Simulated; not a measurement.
# KBNCl: results and run times by method

KBNCl has 4 atoms, and is taken here as neutral and with spin multiplicity 1. A run at the CCSD(T)/def2-TZVPP level (137 basis functions) finished in 11 s, on 1 thread of an Intel Xeon Platinum 8259CL (Cascade Lake). Every run below took under a minute.

Neighbour distances: K–N 2.37 Å, B–Cl 1.74 Å, B–N 1.27 Å. Single points, run with an electronic-structure code. Each one ran with 1 thread of an Intel Xeon Platinum 8259CL (Cascade Lake).

| Method | Basis | Energy (hartree) | Correlation energy (hartree) | HOMO–LUMO gap (eV) | Dipole (D) | Wall time | Notes |
| --- | --- | --- | --- | --- | --- | --- | --- |
| PBE0 | def2-TZVPD (156 functions) | −1139.41315 | – | 4.34 | 9.76 | 7.8 s | also forces |
| CCSD(T) | def2-TZVPP (137 functions) | −1138.59170 | −0.70311 | – | – | 11 s | 12 frozen orbitals |

No ratio is drawn from the two times, since the runs differ in settings.

The CCSD(T)/def2-TZVPP run was launched with `dft run input.yaml --threads 1 --pin off --max-ram 2610MiB --events-out events.jsonl --progress --plain --runs-dir runs`.

Each time is the wall time of a single run on a shared host, where other jobs can slow it. The program was a development build of December 2026, and later builds may differ in speed. Unless noted, its times include a search for a lower state from other starts. Results belong to these settings; their convergence is not shown here.
